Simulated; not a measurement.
# Timings for CH7BOS: r²SCAN, CCSD(T) and more

CH7BOS (SMILES CS[BH2-][OH2+]) has 11 atoms, and is taken here as neutral and with spin multiplicity 1. A run at the CCSD(T)/def2-SVP level (95 basis functions) took 5.1 s, on 2 threads of an Arm Neoverse V1.

Neighbour distances include: C–S 1.82 Å, B–S 1.86 Å, B–O 1.72 Å, O–H 0.97 to 0.98 Å. Single points, computed with an electronic-structure code. Each one ran with 2 threads of an Arm Neoverse V1.
- PBE0 (def2-TZVPD, 223 functions; also forces): 7.2 s; energy −540.35766 hartree, HOMO–LUMO gap 5.83 eV, dipole 4.06 D
- MP2 (def2-TZVPP, 233 functions; 8 frozen orbitals): 4.2 s; energy −539.83262 hartree, correlation energy −0.73777 hartree
- CCSD(T) (def2-SVP, 95 functions; 8 frozen orbitals): 5.1 s; energy −539.43918 hartree, correlation energy −0.64921 hartree

No ratio to PBE0/def2-TZVPD is drawn for MP2/def2-TZVPP or CCSD(T)/def2-SVP, since the runs differ in settings.

Another geometry was used too. Neighbour distances include: C–S 1.83 Å, B–S 1.88 Å, B–O 1.70 Å, O–H 0.97 Å. Single point, computed with an electronic-structure code. Settings: def2-SVP (95 functions); no search from other starts. r²SCAN-D4 took 1.6 s on 2 threads of an Arm Neoverse V1. Result: energy −540.24774 hartree.

The CCSD(T)/def2-SVP run was launched with `dft run input.yaml --threads 2 --pin off --max-ram 4350MiB --events-out events.jsonl --progress --plain --runs-dir runs`.

Each time is the wall time of a single run on a host shared with other jobs, which makes it rough. The program was a development build of December 2026, and later builds may differ in speed. Unless noted, its times include a search for a lower state from other starts. Results belong to these settings; their convergence is not shown here.
